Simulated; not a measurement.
# Timings for Si2H3S: PBE, CCSD(T) and more

Si2H3S has 6 atoms, and is taken here with a charge of +1 and with spin multiplicity 1. A run at the CCSD(T)/def2-TZVPP level (168 basis functions) needed 13 s, on 2 threads of an Arm Neoverse V2. Every run below took under a minute.

Neighbour distances: Si–S 2.19 to 2.40 Å, Si–Si 2.21 Å, S–H 1.36 Å, Si–H 1.48 Å. Single points, computed with an electronic-structure code. Settings: def2-TZVPP (168 functions). Each run used 2 threads of an Arm Neoverse V2.

| Method | Energy (hartree) | Correlation energy (hartree) | HOMO–LUMO gap (eV) | Wall time | Notes |
| --- | --- | --- | --- | --- | --- |
| PBE-D4 | −978.18974 | – | – | 1.4 s |  |
| r²SCAN-D4 | −978.56172 | – | – | 3.6 s |  |
| B3LYP-D4 | −978.70817 | – | – | 2.2 s |  |
| PBE0-D4 | −978.26618 | – | 4.57 | 2.1 s |  |
| ωB97M-V | −978.57356 | – | – | 8.0 s |  |
| CCSD(T) | −977.26786 | −0.46508 | – | 13 s | 15 frozen orbitals |

At the same numerical settings on the same kind of machine, r²SCAN-D4 took about 2.6 times as long as PBE-D4, ωB97M-V about 5.9 times and CCSD(T) about 9.6 times.

The CCSD(T) run was launched with `dft run in.yaml --threads 2 --pin off --events-out ev --progress --plain --max-ram 4352MiB`.

Each time is the wall time of a single run on a shared host, where other jobs can slow it. The times of the program are those of a development build of December 2026. Unless noted, its times include a search for a lower state from other starts. The results hold for the settings shown, and need not be converged.
